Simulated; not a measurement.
# Timings for C3H8LiO: HF and r²SCAN

C3H8LiO has 13 atoms, and is taken here with a charge of +1 and with spin multiplicity 1. A run at the r²SCAN-D4/def2-SVP level (105 basis functions) took 2.0 s, on 2 threads of an Arm Neoverse V1. Every run below took under ten seconds.

Neighbour distances: C–C 1.34 to 1.49 Å, Li–C 2.25 to 2.31 Å, O–H 0.96 Å, C–H 1.08 to 1.10 Å. No bond of normal length joins C3H6Li and H2O, which come within 1.97 Å. Single points, computed with an electronic-structure code. Hardware for each run: 2 threads of an Arm Neoverse V1.
- r²SCAN-D4 (def2-SVP, 105 functions; no search from other starts): 2.0 s; energy −201.38245 hartree
- HF (STO-3G, 33 functions): 0.14 s; energy −197.83727 hartree

No cost ratio is given, since the runs differ in settings.

The r²SCAN-D4/def2-SVP run was launched with `dft run input.yaml --threads 2 --pin off --max-ram 4350MiB --events-out events.jsonl --progress --plain --runs-dir runs`.

Each time is the wall time of a single run on a shared host, where other jobs can slow it. The program was a development build of December 2026, and later builds may differ in speed. Unless noted, its times include a search for a lower state from other starts. Results belong to these settings; their convergence is not shown here.
